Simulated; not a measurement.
# GeH2Se2F2: results and run times by method

GeH2Se2F2 (SMILES [F][GeH]([F])[Se][SeH]) has 7 atoms, and is taken here as neutral and with spin multiplicity 1. A run at the CCSD(T)/def2-SVP level (134 basis functions) needed 52 s, on 2 threads of an Arm Neoverse V1.

Neighbour distances include: Se–Se 2.35 Å, Ge–Se 2.33 Å, Ge–F 1.73 Å, Se–H 1.48 Å. Single points, run with an electronic-structure code. Each run used 2 threads of an Arm Neoverse V1.
- MP2 (def2-TZVPP, 234 functions; 29 frozen orbitals): 12 s; energy −7076.59952 hartree, correlation energy −1.28853 hartree
- CCSD(T) (def2-SVP, 134 functions; 29 frozen orbitals): 52 s; energy −7075.28150 hartree, correlation energy −1.09627 hartree

No cost ratio is given, since the runs differ in settings.

Another geometry was used too. Neighbour distances include: Se–Se 2.30 Å, Ge–Se 2.37 Å, Ge–F 1.75 to 1.76 Å, Se–H 1.45 Å. Single point, run with an electronic-structure code. Settings: def2-SVP (134 functions); no search from other starts. r²SCAN-D4 took 3.3 s on 2 threads of an Arm Neoverse V1. Result: energy −7080.00406 hartree, HOMO–LUMO gap 3.72 eV.

The CCSD(T)/def2-SVP run was launched with `dft run input.yaml --threads 2 --pin off --max-ram 6090MiB --events-out events.jsonl --progress --plain --runs-dir runs`.

Times are wall-clock times, each measured once on a shared host, where other jobs can slow it. The times of the program are those of a development build of December 2026. Unless noted, its times include a search for a lower state from other starts. Results belong to these settings; their convergence is not shown here.
